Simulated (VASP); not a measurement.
# YSn3 at 2 levels of theory: results, times and hardware

The system is a crystal of composition YSn3. A relaxation of cell and atoms at the r²SCAN level (4 atoms, 5×5×5 k mesh) took 12 min in VASP, with 1 MPI rank on an AMD EPYC (Zen 4).

Starting cell: 4 atoms, space group Fm-3m, edges of 5.403 Å, angles of 60°, 27.89 Å³ per atom. Relaxations of cell and atoms, run with VASP 6.6.1. Settings: plane waves to 600 eV with PAW (Sn_d, Y_sv); no spin polarisation.

| Method | k mesh | Relaxed volume (Å³/atom) | Gap (eV) | Wall time | Hardware |
| --- | --- | --- | --- | --- | --- |
| PBEsol | 6×6×6 | 26.79 | none | 2.2 min | 1 MPI rank, Intel Xeon Platinum 8559C (Emerald Rapids) |
| r²SCAN | 5×5×5 | 27.59 | none | 12 min | 1 MPI rank, AMD EPYC (Zen 4) |

No cost ratio is given, since the runs differ in hardware and settings. The time of r²SCAN includes a first step with PBE, which took 57 s.

Each step of the r²SCAN run was launched with `mpirun -np 1 vasp_std > vasp.out`.

Times are wall-clock times, each measured once on a shared host, where other jobs can slow it. The results hold for the settings shown, and need not be converged.
